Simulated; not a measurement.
# C4H6PtS4: results and run times by method

C4H6PtS4 has 15 atoms, and is taken here as neutral and with spin multiplicity 3, which need not be its ground state. A run at the B3LYP-D4/def2-TZVP level (348 basis functions) needed 42 s, on 4 threads of an Intel Xeon Platinum 8175M (Skylake), building on an earlier run. Every run below took under a minute.

Neighbour distances: Pt–S 2.28 to 2.38 Å, C–S 1.69 to 1.76 Å, C–C 1.48 to 1.49 Å, C–H 1.10 to 1.11 Å. Single points, run with an electronic-structure code. Settings: def2-TZVP (348 functions); unrestricted; no search from other starts; core potential; started from an earlier run. Each run used 4 threads of an Intel Xeon Platinum 8175M (Skylake).

| Method | Energy (hartree) | Wall time |
| --- | --- | --- |
| PBE-D4 | −1867.53664 | 13 s |
| r²SCAN-D4 | −1868.20639 | 27 s |
| B3LYP-D4 | −1868.46363 | 42 s |
| BHLYP-D4 | −1868.06745 | 51 s |
| PBE0-D4 | −1867.59805 | 48 s |

No ratio to PBE-D4 is drawn for the higher levels, because of a start from an earlier run.

The B3LYP-D4 run was launched with `dft run in.yaml --threads 4 --pin off --events-out ev --progress --plain --max-ram 8704MiB`.

Each time is the wall time of a single run on a host shared with other jobs, which makes it rough. The times of the program are those of a development build of December 2026. Results belong to these settings; their convergence is not shown here.
